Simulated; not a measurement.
W2F2: results and run times by method

W2F2 has 4 atoms, and is taken here as neutral and with spin multiplicity 3, which need not be its ground state. A run at the PBE0-D4/def2-TZVP level (142 basis functions) needed 9.0 s, on 4 threads of an Intel Xeon at 2.5 GHz. Every run below took under a minute.

Neighbour distances: W–W 2.22 Å, W–F 1.82 to 1.85 Å. Single points, run with an electronic-structure code. Settings: def2-TZVP (142 functions); unrestricted; no search from other starts; core potential. Each run used 4 threads of an Intel Xeon at 2.5 GHz.

Method     Energy (hartree)  Wall time  Notes
PBE-D4     −333.83046        10 s       started from an earlier run
r²SCAN-D4  −333.90756        9.5 s      started from an earlier run
PBE0-D4    −333.69103        9.0 s

No ratio to PBE-D4 is drawn for r²SCAN-D4 or PBE0-D4, because of different settings or a start from an earlier run. ⟨S²⟩ of the unrestricted determinant reaches 2.57, against 2.00 for a pure spin state.

The PBE0-D4 run was launched with:
    dft run in.yaml --threads 4 --pin off --events-out ev --progress --plain --max-ram 3916MiB

Each time is the wall time of a single run on a host shared with other jobs, which makes it rough. The times of the program are those of a development build of December 2026. The results hold for the settings shown, and need not be converged.
